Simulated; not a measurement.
# C7H7FO at 2 levels of theory: results, times and hardware

C7H7FO (SMILES C=Cc1cc(C)c(F)o1) has 16 atoms, and is taken here as neutral and with spin multiplicity 3, which need not be its ground state. A run at the PBE0/def2-SVPD level (242 basis functions) needed 12 s, on 4 threads of an Arm Neoverse V2. Every run below took under a minute.

Neighbour distances: C–F 1.32 Å, C–O 1.34 to 1.38 Å, C–C 1.34 to 1.50 Å, C–H 1.09 to 1.10 Å. Single point, computed with an electronic-structure code. Settings: def2-SVPD (242 functions); unrestricted. PBE0 took 12 s on 4 threads of an Arm Neoverse V2. Result: energy −445.07882 hartree.

Another geometry was used too. Neighbour distances: C–F 1.33 Å, C–O 1.34 to 1.36 Å, C–C 1.33 to 1.49 Å, C–H 1.07 to 1.09 Å. Single point, computed with an electronic-structure code. Settings: def2-SVP (161 functions); unrestricted; no search from other starts. r²SCAN-D4 took 4.5 s on 4 threads of an Arm Neoverse V2. Result: energy −445.31097 hartree.

The PBE0/def2-SVPD run was launched with `dft run input.yaml --threads 4 --pin off --max-ram 7830MiB --events-out events.jsonl --progress --plain --runs-dir runs`.

Each time is the wall time of a single run on a shared host, where other jobs can slow it. The program was a development build of December 2026, and later builds may differ in speed. Unless noted, its times include a search for a lower state from other starts. Results belong to these settings; their convergence is not shown here.
